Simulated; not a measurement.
MgTaRu2 at 2 levels of theory: results, times and hardware

The system is a crystal of composition MgTaRu2. A relaxation of cell and atoms at the r²SCAN level (4 atoms, 12×12×12 k mesh) took 1.9 min, on 1 thread of an Arm Neoverse V1. Every run below took under five minutes.

Starting cell: 4 atoms, space group Fm-3m, edges of 4.428 Å, angles of 60°, 15.35 Å³ per atom. Relaxations of cell and atoms, run with an electronic-structure code. Settings: a 12×12×12 k mesh; no spin polarisation. Each run used 1 thread of an Arm Neoverse V1.

Method  Basis        Relaxed volume (Å³/atom)  Gap (eV)  Wall time
PBE     PAW, 420 eV  15.34                     none      31 s
r²SCAN  PAW, 500 eV  15.04                     none      1.9 min

No ratio is drawn from the two times, since the runs differ in settings.

The r²SCAN run was launched with:
    dft run input.yaml --threads 1 --pin off --max-ram 2560MiB --backend cpu --events-out ev --progress --plain --runs-dir out

Each time is the wall time of a single run on a shared host, where other jobs can slow it. The times of the program are those of a development build of December 2026. Results belong to these settings; their convergence is not shown here.
